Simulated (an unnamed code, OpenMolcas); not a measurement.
# What PBE and CCSD(T) cost for CH5BFN

CH5BFN has 9 atoms, and is taken here with a charge of +1 and with spin multiplicity 2. A run at the CCSD(T)/def2-QZVPP level (378 basis functions) needed 85 s in the unnamed code, on one NVIDIA H100 GPU and 2 threads of an AMD EPYC 7R13 (Zen 3).

Neighbour distances include: B–F 1.35 Å, B–N 1.40 Å, B–C 1.57 Å, N–H 1.00 to 1.01 Å. Single points, run with the unnamed code. Settings: unrestricted.

| Method | Basis | Energy (hartree) | Correlation energy (hartree) | Wall time | Hardware | Notes |
| --- | --- | --- | --- | --- | --- | --- |
| PBE | cc-pVDZ (81 functions) | −220.03511 | – | 17 s | 1 thread, Arm Neoverse V1 |  |
| SVWN5 | cc-pVDZ (81 functions) | −218.53335 | – | 9.3 s | 1 thread, Arm Neoverse V1 |  |
| r²SCAN | cc-pVDZ (81 functions) | −220.18685 | – | 25 s | 1 thread, Arm Neoverse V1 |  |
| HF | cc-pVDZ (81 functions) | −219.14248 | – | 2.8 s | 1 thread, Arm Neoverse V1 |  |
| B3LYP | cc-pVDZ (81 functions) | −220.30048 | – | 21 s | 1 thread, Arm Neoverse V1 |  |
| HSE06 | cc-pVDZ (81 functions) | −220.04305 | – | 18 s | 1 thread, Arm Neoverse V1 |  |
| ωB97M-V | cc-pVDZ (81 functions) | −220.20635 | – | 2.0 min | 1 thread, Arm Neoverse V1 |  |
| PBE-QIDH | cc-pVDZ (81 functions) | −219.97308 | – | 14 s | 1 thread, Arm Neoverse V1 | 4 frozen orbitals |
| MP2 | cc-pVDZ (81 functions) | −219.68079 | −0.53831 | 4.2 s | 1 thread, Arm Neoverse V1 | 4 frozen orbitals |
| RPA@PBE | cc-pVDZ (81 functions) | −219.99069 | −0.92502 | 28 s | 1 thread, Arm Neoverse V1 | 4 frozen orbitals |
| CCSD(T) | cc-pVDZ (81 functions) | −219.73560 | −0.59312 | 67 s | 1 thread, Arm Neoverse V1 | 4 frozen orbitals |
| CCSD(T) | def2-QZVPP (378 functions) | −220.02435 | −0.78974 | 85 s | 1 × NVIDIA H100 + 2 threads, AMD EPYC 7R13 (Zen 3) | 4 frozen orbitals |

No ratio to PBE/cc-pVDZ is drawn for the higher levels, because of different hardware or settings or searches for a lower state. MP2/cc-pVDZ gives 91 % of the correlation energy of CCSD(T)/cc-pVDZ.

The geometry is the same as above. Single points, computed with OpenMolcas 26.06. Settings: cc-pVDZ (81 functions). Hardware for each run: 1 thread of an AMD EPYC 7R43 (Zen 3).

| Method | Energy (hartree) | Notes |
| --- | --- | --- |
| PBE | −220.03393 | unrestricted |
| r²SCAN | −220.18685 | unrestricted |
| HF | −219.14248 | unrestricted |
| B3LYP | −220.30048 | unrestricted |
| CCSD(T) | −219.73556 | 4 frozen orbitals; restricted open-shell |

The CCSD(T)/def2-QZVPP run was launched with `dft run in.yaml --threads 2 --pin off --events-out ev --progress --plain --max-ram 22528MiB --backend cuda --devices 0, --max-vram 18GiB`.

Times are wall-clock times, each measured once on a shared host, where other jobs can slow it. Other jobs may have used the GPU too. The times of the unnamed code are those of a development build of December 2026. Unless noted, its times include a search for a lower state from other starts. Results belong to these settings; their convergence is not shown here.
